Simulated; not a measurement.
How long does r²SCAN take for CdZn2N2?

The system is a crystal of composition CdZn2N2. A run at the r²SCAN level (5 atoms, 10×10×6 k mesh) finished in 36 s, on 1 thread of an Intel Xeon Platinum 8375C (Ice Lake). Every run below took under five minutes.

Cell: 5 atoms, space group R-3m, edges of 3.500, 3.500 and 7.915 Å, angles of 116.2°, 116.2° and 60°, 14.45 Å³ per atom. Single points with forces and stress, computed with an electronic-structure code. Settings: a 10×10×6 k mesh; no spin polarisation. Each one ran with 1 thread of an Intel Xeon Platinum 8375C (Ice Lake).

Method  Basis        Gap (eV)  Pressure (GPa)  Largest force (eV/Å)  Wall time  Notes
PBE     PAW, 420 eV  none      0.0             0.000                 93 s       also bands on a path, DOS, Bader charges, populations and fields on a grid
r²SCAN  PAW, 500 eV  none      −3.9            0.070                 36 s

No ratio is drawn from the two times, since the runs differ in settings.

The r²SCAN run was launched with:
    dft run input.yaml --threads 1 --pin off --max-ram 2560MiB --backend cpu --events-out ev --progress --plain --runs-dir out

Times are wall-clock times, each measured once on a host shared with other jobs, which makes it rough. The program was a development build of December 2026, and later builds may differ in speed. The results hold for the settings shown, and need not be converged.
